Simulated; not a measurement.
What PBE and CCSD(T) cost for SiN2H6

SiN2H6 has 9 atoms, and is taken here with a charge of +1 and with spin multiplicity 2. A run at the CCSD(T)/def2-QZVPP level (364 basis functions) took 40 s, on one NVIDIA H100 GPU and 2 threads of an AMD EPYC 7R13 (Zen 3). Every run below took under a minute.

Neighbour distances: Si–N 1.71 Å, Si–H 1.49 Å, N–H 1.01 Å. Single points, run with an electronic-structure code. Settings: unrestricted.

Method     Basis                        Energy (hartree)  Correlation energy (hartree)  Wall time  Hardware                                            Notes
PBE-D4     def2-TZVPP (188 functions)   −402.10508        –                             4.3 s      2 threads, AMD EPYC 7R13 (Zen 3)
r²SCAN-D4  def2-TZVPP (188 functions)   −402.30054        –                             8.5 s      2 threads, AMD EPYC 7R13 (Zen 3)
B3LYP-D4   def2-TZVPP (188 functions)   −402.41784        –                             3.9 s      2 threads, AMD EPYC 7R13 (Zen 3)
PBE0-D4    def2-TZVPP (188 functions)   −402.13068        –                             4.5 s      2 threads, AMD EPYC 7R13 (Zen 3)
ωB97M-V    def2-TZVPP (188 functions)   −402.29643        –                             22 s       2 threads, AMD EPYC 7R13 (Zen 3)
B2PLYP     def2-TZVPP (188 functions)   −402.15798        –                             19 s       2 threads, AMD EPYC 7R13 (Zen 3)                    7 frozen orbitals
RPA@PBE    aug-cc-pVTZ (280 functions)  −402.78002        −1.12136                      16 s       1 × NVIDIA H100 + 2 threads, AMD EPYC 7R13 (Zen 3)  no frozen orbitals; scalar-relativistic
CCSD(T)    def2-TZVPP (188 functions)   −401.70414        −0.56727                      6.0 s      1 × NVIDIA H100 + 2 threads, AMD EPYC 7R13 (Zen 3)  7 frozen orbitals
CCSD(T)    def2-QZVPP (364 functions)   −401.75332        −0.60142                      40 s       1 × NVIDIA H100 + 2 threads, AMD EPYC 7R13 (Zen 3)  7 frozen orbitals

No ratio to PBE-D4/def2-TZVPP is drawn for the higher levels, because of different hardware or settings or searches for a lower state. The T1 diagnostic reaches 0.046, so coupled cluster is less dependable here than usual.

The CCSD(T)/def2-QZVPP run was launched with:
    dft run in.yaml --threads 2 --pin off --events-out ev --progress --plain --max-ram 22528MiB --backend cuda --devices 0, --max-vram 18GiB

Each time is the wall time of a single run on a host shared with other jobs, which makes it rough. Other jobs may have used the GPU too. The program was a development build of December 2026, and later builds may differ in speed. Unless noted, its times include a search for a lower state from other starts. The results hold for the settings shown, and need not be converged.
